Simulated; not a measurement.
# C2PSe: results and run times by method

C2PSe (SMILES [c]1c2[se]p1-2) has 4 atoms, and is taken here as neutral and with spin multiplicity 2. A run at the CCSD(T)/def2-SVP level (78 basis functions) finished in 38 s, on 1 thread of an Intel Xeon at 2.5 GHz (Skylake/Cascade Lake). Every run below took under a minute.

Neighbour distances: P–Se 2.47 Å, C–Se 1.81 Å, C–P 1.84 to 1.94 Å, C–C 1.29 Å. Single points, computed with an electronic-structure code. Settings: unrestricted. Hardware for each run: 1 thread of an Intel Xeon at 2.5 GHz (Skylake/Cascade Lake).

| Method | Basis | Energy (hartree) | Correlation energy (hartree) | Dipole (D) | Wall time | Notes |
| --- | --- | --- | --- | --- | --- | --- |
| PBE0 | def2-TZVPD (174 functions) | −2818.49528 | – | 2.20 | 26 s | also forces |
| MP2 | def2-TZVPP (152 functions) | −2816.88272 | −0.68453 | – | 47 s | 16 frozen orbitals |
| CCSD(T) | def2-SVP (78 functions) | −2816.30300 | −0.61945 | – | 38 s | 16 frozen orbitals |

No ratio to PBE0/def2-TZVPD is drawn for MP2/def2-TZVPP or CCSD(T)/def2-SVP, since the runs differ in settings.

Another geometry was used too. Neighbour distances: P–Se 2.25 Å, C–Se 1.88 Å, C–P 1.90 to 2.11 Å, C–C 1.27 Å. Single point, run with an electronic-structure code. Settings: def2-SVP (78 functions); unrestricted; no search from other starts. r²SCAN-D4 took 6.0 s on 1 thread of an Intel Xeon at 2.5 GHz (Skylake/Cascade Lake). Result: energy −2818.41458 hartree.

The CCSD(T)/def2-SVP run was launched with `dft run input.yaml --threads 1 --pin off --max-ram 2610MiB --events-out events.jsonl --progress --plain --runs-dir runs`.

Each time is the wall time of a single run on a shared host, where other jobs can slow it. The times of the program are those of a development build of December 2026. Unless noted, its times include a search for a lower state from other starts. Results belong to these settings; their convergence is not shown here.
